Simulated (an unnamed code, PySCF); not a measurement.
C4H7N3: results and run times by method

C4H7N3 (SMILES CCn1cnnc1) has 14 atoms, and is taken here as neutral and with spin multiplicity 1.

Neighbour distances: N–N 1.34 Å, C–N 1.30 to 1.44 Å, C–C 1.53 Å, C–H 1.07 to 1.09 Å. Single points, computed with the unnamed code. Hardware for each run: 4 threads of an Arm Neoverse V1.

Method     Basis                     Energy (hartree)  Wall time  Notes
r²SCAN-D4  def2-SVP (133 functions)  −320.44701        1.7 s      no search from other starts
HF         STO-3G (42 functions)     −314.89041        0.16 s

No ratio is drawn from the two times, since the runs differ in settings.

Neighbour distances: N–N 1.34 Å, C–N 1.30 to 1.44 Å, C–C 1.53 Å, C–H 1.07 to 1.09 Å. NMR calculation with field gradients, run with PySCF 2.14.0 (with in-house routines). Settings: pcSseg-1 (154 functions); density fitting; PBE0. Result: mean C shielding 98.4 ppm, mean H shielding 27.71 ppm, HOMO–LUMO gap 7.42 eV.

The r²SCAN-D4/def2-SVP run was launched with:
    dft run input.yaml --threads 4 --pin off --max-ram 7830MiB --events-out events.jsonl --progress --plain --runs-dir runs

Each time is the wall time of a single run on a host shared with other jobs, which makes it rough. The times of the unnamed code are those of a development build of December 2026. Unless noted, its times include a search for a lower state from other starts. Results belong to these settings; their convergence is not shown here.
